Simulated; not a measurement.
# Ca2S2: results and run times by method

Ca2S2 has 4 atoms, and is taken here as neutral and with spin multiplicity 3, which need not be its ground state. A run at the CCSD(T)/def2-TZVPP level (156 basis functions) took 1.7 min, on 4 threads of an Arm Neoverse V1, building on an earlier run. Every run below took under five minutes.

Neighbour distances: Ca–Ca 3.82 Å, Ca–S 2.57 Å. Single points, computed with an electronic-structure code. Settings: unrestricted; no search from other starts; started from an earlier run. Each run used 4 threads of an Arm Neoverse V1.

| Method | Basis | Energy (hartree) | Correlation energy (hartree) | Wall time | Notes |
| --- | --- | --- | --- | --- | --- |
| LDA | def2-TZVP (146 functions) | −2145.29317 | – | 1.4 s |  |
| PBE-D4 | def2-TZVP (146 functions) | −2150.92243 | – | 2.8 s |  |
| B97M-V | def2-TZVP (146 functions) | −2151.15380 | – | 13 s |  |
| r²SCAN-D4 | def2-TZVP (146 functions) | −2151.57467 | – | 8.0 s |  |
| HF | def2-TZVP (146 functions) | −2148.71232 | – | 7.0 s |  |
| B3LYP-D4 | def2-TZVP (146 functions) | −2151.77107 | – | 4.2 s |  |
| BHLYP-D4 | def2-TZVP (146 functions) | −2151.70730 | – | 6.5 s |  |
| PBE0-D4 | def2-TZVP (146 functions) | −2151.06456 | – | 4.3 s |  |
| MP2 | def2-TZVP (146 functions) | −2149.43776 | −0.72544 | 7.5 s | 20 frozen orbitals |
| RPA@PBE | def2-TZVP (146 functions) | −2149.86139 | −1.21840 | 4.3 s | 20 frozen orbitals |
| CCSD(T) | def2-TZVPP (156 functions) | −2149.53957 | −0.82708 | 1.7 min | 20 frozen orbitals |

No ratio to PBE-D4/def2-TZVP is drawn for the higher levels, because of different settings or a start from an earlier run. The T1 diagnostic reaches 0.071, so coupled cluster is less dependable here than usual.

The CCSD(T)/def2-TZVPP run was launched with `dft run in.yaml --threads 4 --pin off --events-out ev --progress --plain --max-ram 3916MiB`.

Each time is the wall time of a single run on a host shared with other jobs, which makes it rough. The times of the program are those of a development build of December 2026. Results belong to these settings; their convergence is not shown here.
